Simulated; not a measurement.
# CH8BInSi at 8 levels of theory: results, times and hardware

CH8BInSi (SMILES B[SiH2][CH2][InH2]) has 12 atoms, and is taken here as neutral and with spin multiplicity 1. A run at the CCSD(T)/def2-TZVPP level (266 basis functions) took 2.4 min, on 4 threads of an AMD EPYC 7B13 (Zen 3). Every run below took under five minutes.

Neighbour distances include: In–C 2.17 Å, Si–C 1.86 Å, B–Si 2.01 Å, In–H 1.73 Å. Single points, computed with an electronic-structure code. Settings: core potential. Each run used 4 threads of an AMD EPYC 7B13 (Zen 3).

| Method | Basis | Energy (hartree) | Correlation energy (hartree) | HOMO–LUMO gap (eV) | Dipole (D) | Wall time | Notes |
| --- | --- | --- | --- | --- | --- | --- | --- |
| PBE-D4 | def2-TZVPP (266 functions) | −547.09751 | – | 2.70 | 0.76 | 2.5 s | also forces |
| r²SCAN-D4 | def2-TZVPP (266 functions) | −547.35429 | – | 3.24 | 0.73 | 4.4 s | also forces |
| B3LYP-D4 | def2-TZVPP (266 functions) | −547.47406 | – | 4.39 | 0.73 | 5.0 s | also forces |
| PBE0-D4 | def2-TZVPP (266 functions) | −547.14737 | – | 4.79 | – | 3.1 s |  |
| ωB97X-V | def2-TZVPP (266 functions) | −547.27635 | – | 9.23 | – | 7.5 s |  |
| B2PLYP | def2-TZVPP (266 functions) | −546.94426 | – | – | – | 6.0 s | 11 frozen orbitals |
| MP2 | def2-QZVPP (506 functions) | −546.24964 | −0.91721 | – | – | 21 s | 11 frozen orbitals |
| CCSD(T) | def2-TZVPP (266 functions) | −546.09814 | −0.77927 | – | – | 2.4 min | 11 frozen orbitals |

On like hardware and at like settings, r²SCAN-D4/def2-TZVPP took about 1.8 times as long as PBE-D4/def2-TZVPP, and B3LYP-D4/def2-TZVPP about 2.0 times. No ratio to PBE-D4/def2-TZVPP is drawn for the other higher levels, since the runs differ in settings.

The CCSD(T)/def2-TZVPP run was launched with `dft run in.yaml --threads 4 --pin off --events-out ev --progress --plain --max-ram 10444MiB`.

Each time is the wall time of a single run on a host shared with other jobs, which makes it rough. The times of the program are those of a development build of December 2026. Unless noted, its times include a search for a lower state from other starts. The results hold for the settings shown, and need not be converged.
